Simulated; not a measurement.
# Si6H3: results and run times by method

Si6H3 has 9 atoms, and is taken here with a charge of +1 and with spin multiplicity 1. A run at the CCSD(T)/def2-TZVPP level (294 basis functions) took 10 min, on 4 threads of an Arm Neoverse V2, building on an earlier run.

Neighbour distances: Si–Si 2.24 to 2.64 Å, Si–H 1.49 Å. Single points, computed with an electronic-structure code. Settings: no search from other starts; started from an earlier run. Hardware for each run: 4 threads of an Arm Neoverse V2.
- PBE-D4 (def2-TZVP, 240 functions; also forces): 3.4 s; energy −1737.62034 hartree, HOMO–LUMO gap 1.60 eV
- r²SCAN-D4 (def2-TZVP, 240 functions): 6.5 s; energy −1738.31311 hartree, HOMO–LUMO gap 1.73 eV
- LC-ωPBE (def2-TZVP, 240 functions): 3.9 s; energy −1737.82682 hartree, HOMO–LUMO gap 6.50 eV
- PBE0-D4 (def2-TZVP, 240 functions): 4.9 s; energy −1737.75624 hartree, HOMO–LUMO gap 2.89 eV
- r²SCAN0-D4 (def2-TZVP, 240 functions): 7.5 s; energy −1738.27592 hartree, HOMO–LUMO gap 2.97 eV
- CCSD(T) (def2-TZVPP, 294 functions; 30 frozen orbitals): 10 min; energy −1735.76940 hartree, correlation energy −0.77585 hartree

No ratio to PBE-D4/def2-TZVP is drawn for the higher levels, since the runs differ in settings.

The CCSD(T)/def2-TZVPP run was launched with `dft run in.yaml --threads 4 --pin off --events-out ev --progress --plain --max-ram 4787MiB`.

Times are wall-clock times, each measured once on a host shared with other jobs, which makes it rough. The times of the program are those of a development build of December 2026. The results hold for the settings shown, and need not be converged.
